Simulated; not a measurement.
# C5H3BrN2O: results and run times by method

C5H3BrN2O (SMILES O=Cc1ccnc(Br)n1) has 12 atoms, and is taken here as neutral and with spin multiplicity 1. A run at the CCSD(T)/def2-SVP level (159 basis functions) needed 3.4 min, on 2 threads of an Intel Xeon at 2.5 GHz (Skylake/Cascade Lake). Every run below took under five minutes.

Neighbour distances include: C–Br 1.90 Å, C–O 1.21 Å, C–N 1.33 to 1.34 Å, C–C 1.40 to 1.50 Å. Single points, run with an electronic-structure code. Hardware for each run: 2 threads of an Intel Xeon at 2.5 GHz (Skylake/Cascade Lake).
- MP2 (def2-TZVPP, 338 functions; 17 frozen orbitals): 68 s; energy −2949.04335 hartree, correlation energy −1.65927 hartree
- CCSD(T) (def2-SVP, 159 functions; 17 frozen orbitals): 3.4 min; energy −2948.07941 hartree, correlation energy −1.44085 hartree

No cost ratio is given, since the runs differ in settings.

Another geometry was used too. Neighbour distances include: C–Br 1.87 Å, C–O 1.19 Å, C–N 1.31 to 1.33 Å, C–C 1.39 to 1.49 Å. Single point, run with an electronic-structure code. Settings: def2-SVP (159 functions); no search from other starts. r²SCAN-D4 took 8.4 s on 2 threads of an Intel Xeon at 2.5 GHz (Skylake/Cascade Lake). Result: energy −2950.39155 hartree, HOMO–LUMO gap 2.83 eV.

The CCSD(T)/def2-SVP run was launched with `dft run input.yaml --threads 2 --pin off --max-ram 5220MiB --events-out events.jsonl --progress --plain --runs-dir runs`.

Times are wall-clock times, each measured once on a shared host, where other jobs can slow it. The times of the program are those of a development build of December 2026. Unless noted, its times include a search for a lower state from other starts. The results hold for the settings shown, and need not be converged.
